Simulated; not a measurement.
# EuMn2As2 at 2 levels of theory: results, times and hardware

The system is a periodic cell of composition EuMn2As2. A run at the r²SCAN level (5 atoms, 8×8×4 k mesh) needed 42 s, on 4 threads of an AMD EPYC 7R43 (Zen 3).

Cell: 5 atoms, edges of 4.178, 4.178 and 7.001 Å, angles of 90°, 90° and 120°, 21.16 Å³ per atom. Single points with forces, stress, populations and fields on a grid, run with an electronic-structure code. Settings: an 8×8×4 k mesh; spin-polarised. Each one ran with 4 threads of an AMD EPYC 7R43 (Zen 3).

| Method | Basis | Gap (eV) | Pressure (GPa) | Largest force (eV/Å) | Net moment (μB) | Wall time | Notes |
| --- | --- | --- | --- | --- | --- | --- | --- |
| PBE | PAW, 420 eV | none | 0.0 | 0.009 | 6.94 | 69 s | started from an earlier run; also bands on a path, DOS and Bader charges |
| r²SCAN | PAW, 500 eV | none | 3.3 | 0.410 | 6.99 | 42 s |  |

No cost ratio is given, since the runs differ in settings.

Starting cell: 5 atoms, space group P-3m1, edges of 4.290, 4.290 and 7.170 Å, angles of 90°, 90° and 120°, 22.86 Å³ per atom. Relaxation at fixed volume, run with an electronic-structure code. Further output: populations. Settings: plane waves to 500 eV with PAW; an 8×8×4 k mesh; spin-polarised; started from an earlier run. r²SCAN took 2.5 min on 4 threads of an Arm Neoverse V2. Result: no gap, net moment 7.00 μB.

The r²SCAN (single point) run was launched with `dft run input.yaml --threads 4 --pin off --max-ram 7168MiB --backend cpu --events-out ev --progress --plain --runs-dir out`.

Each time is the wall time of a single run on a shared host, where other jobs can slow it. The times of the program are those of a development build of December 2026. With spin, its times can include a search for a lower state. The results hold for the settings shown, and need not be converged.
